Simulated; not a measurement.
# CH7BO4: results and run times by method

CH7BO4 (SMILES O[BH-]([OH2+])C(O)O) has 13 atoms, and is taken here as neutral and with spin multiplicity 3, which need not be its ground state. A run at the PBE0/def2-SVPD level (188 basis functions) finished in 35 s, on 2 threads of an Arm Neoverse V1.

Neighbour distances include: C–O 1.38 to 1.46 Å, B–O 1.44 to 1.63 Å, B–C 1.65 Å, O–H 0.96 to 1.02 Å. Single point, run with an electronic-structure code. Settings: def2-SVPD (188 functions); unrestricted. PBE0 took 35 s on 2 threads of an Arm Neoverse V1. Result: energy −367.23054 hartree.

Another geometry was used too. Neighbour distances include: C–O 1.40 to 1.44 Å, B–O 1.41 to 1.75 Å, B–C 1.65 Å, O–H 0.95 to 0.98 Å. Single point, run with an electronic-structure code. Settings: def2-SVP (119 functions); unrestricted; no search from other starts. r²SCAN-D4 took 5.7 s on 2 threads of an Arm Neoverse V1. Result: energy −367.38497 hartree.

The PBE0/def2-SVPD run was launched with `dft run input.yaml --threads 2 --pin off --max-ram 5220MiB --events-out events.jsonl --progress --plain --runs-dir runs`.

Each time is the wall time of a single run on a host shared with other jobs, which makes it rough. The times of the program are those of a development build of December 2026. Unless noted, its times include a search for a lower state from other starts. The results hold for the settings shown, and need not be converged.
